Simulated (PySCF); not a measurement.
# Timings for Eu2OF2: PBE, PBE0 and more

Eu2OF2 has 5 atoms, and is taken here as neutral and with spin multiplicity 1. A run at the PBE0 level (104 basis functions) needed 5.7 s in PySCF, on 2 threads of an Arm Neoverse V2, building on an earlier run. Every run below took under ten seconds.

Neighbour distances: Eu–Eu 4.31 Å, Eu–F 2.15 Å, Eu–O 2.18 Å. Single points with forces, run with PySCF 2.14.0. Settings: Eu lcecp-0-SVP with ECP53, O def2-SVP, F def2-SVP (104 functions); density fitting; 7 f electrons in the core, outside the multiplicity; started from an earlier run. Each one ran with 2 threads of an Arm Neoverse V2.
- PBE: 6.2 s; energy −333.41583 hartree, HOMO–LUMO gap 2.61 eV, dipole 10.03 D
- revPBE: 6.2 s; energy −333.64143 hartree, HOMO–LUMO gap 2.55 eV, dipole 10.07 D
- CAM-B3LYP: 8.5 s; energy −333.52045 hartree, HOMO–LUMO gap 6.32 eV, dipole 10.85 D
- PBE0: 5.7 s; energy −333.36880 hartree, HOMO–LUMO gap 4.46 eV, dipole 10.80 D

No ratio to PBE is drawn for CAM-B3LYP or PBE0, because of a start from an earlier run.

The PBE0 run was launched with `OMP_NUM_THREADS=2 python run.py`.

Times are wall-clock times, each measured once on a host shared with other jobs, which makes it rough. The results hold for the settings shown, and need not be converged.
